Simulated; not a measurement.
Si2PH7O: results and run times by method

Si2PH7O (SMILES OP([SiH3])[SiH3]) has 11 atoms, and is taken here as neutral and with spin multiplicity 1. A run at the CCSD(T)/def2-TZVPP level (255 basis functions) took 96 s, on 4 threads of an Arm Neoverse V2.

Neighbour distances: Si–P 2.26 Å, P–O 1.68 Å, Si–H 1.49 Å, O–H 0.96 Å. Single points, computed with an electronic-structure code. Each run used 4 threads of an Arm Neoverse V2.

Method     Basis                       Energy (hartree)  Correlation energy (hartree)  HOMO–LUMO gap (eV)  Dipole (D)  Wall time  Notes
PBE-D4     def2-TZVPP (255 functions)  −999.30226        –                             4.00                0.92        2.3 s      also forces
r²SCAN-D4  def2-TZVPP (255 functions)  −999.72490        –                             4.45                0.87        4.5 s      also forces
B3LYP-D4   def2-TZVPP (255 functions)  −999.92603        –                             5.62                0.86        4.3 s      also forces
PBE0-D4    def2-TZVPP (255 functions)  −999.39163        –                             6.01                –           2.9 s
ωB97X-V    def2-TZVPP (255 functions)  −999.67148        –                             10.36               –           7.5 s
B2PLYP     def2-TZVPP (255 functions)  −999.41898        –                             –                   –           4.7 s      16 frozen orbitals
MP2        def2-QZVPP (477 functions)  −998.35055        −0.70160                      –                   –           18 s       16 frozen orbitals
CCSD(T)    def2-TZVPP (255 functions)  −998.35478        −0.73772                      –                   –           96 s       16 frozen orbitals

On like hardware and at like settings, r²SCAN-D4/def2-TZVPP took about 2.0 times as long as PBE-D4/def2-TZVPP, and B3LYP-D4/def2-TZVPP about 1.9 times. No ratio to PBE-D4/def2-TZVPP is drawn for the other higher levels, since the runs differ in settings.

The CCSD(T)/def2-TZVPP run was launched with:
    dft run in.yaml --threads 4 --pin off --events-out ev --progress --plain --max-ram 10444MiB

Times are wall-clock times, each measured once on a shared host, where other jobs can slow it. The times of the program are those of a development build of December 2026. Unless noted, its times include a search for a lower state from other starts. The results hold for the settings shown, and need not be converged.
